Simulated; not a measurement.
# CH5AlMgSn at 2 levels of theory: results, times and hardware

CH5AlMgSn has 9 atoms, and is taken here as neutral and with spin multiplicity 1. A run at the r²SCAN-D4/def2-SVP level (101 basis functions) took 3.0 s, on 2 threads of an Arm Neoverse V1. Every run below took under ten seconds.

Neighbour distances include: Al–Sn 2.88 Å, Sn–C 2.13 Å, Mg–Al 2.51 Å, Al–C 2.12 Å. Single points, run with an electronic-structure code. Hardware for each run: 2 threads of an Arm Neoverse V1.

| Method | Basis | Energy (hartree) | Wall time | Notes |
| --- | --- | --- | --- | --- |
| r²SCAN-D4 | def2-SVP (101 functions) | −697.67275 | 3.0 s | no search from other starts; core potential |
| HF | STO-3G (55 functions) | −6439.55056 | 0.52 s |  |

No cost ratio is given, since the runs differ in settings.

The r²SCAN-D4/def2-SVP run was launched with `dft run input.yaml --threads 2 --pin off --max-ram 4350MiB --events-out events.jsonl --progress --plain --runs-dir runs`.

Times are wall-clock times, each measured once on a shared host, where other jobs can slow it. The program was a development build of December 2026, and later builds may differ in speed. Unless noted, its times include a search for a lower state from other starts. The results hold for the settings shown, and need not be converged.
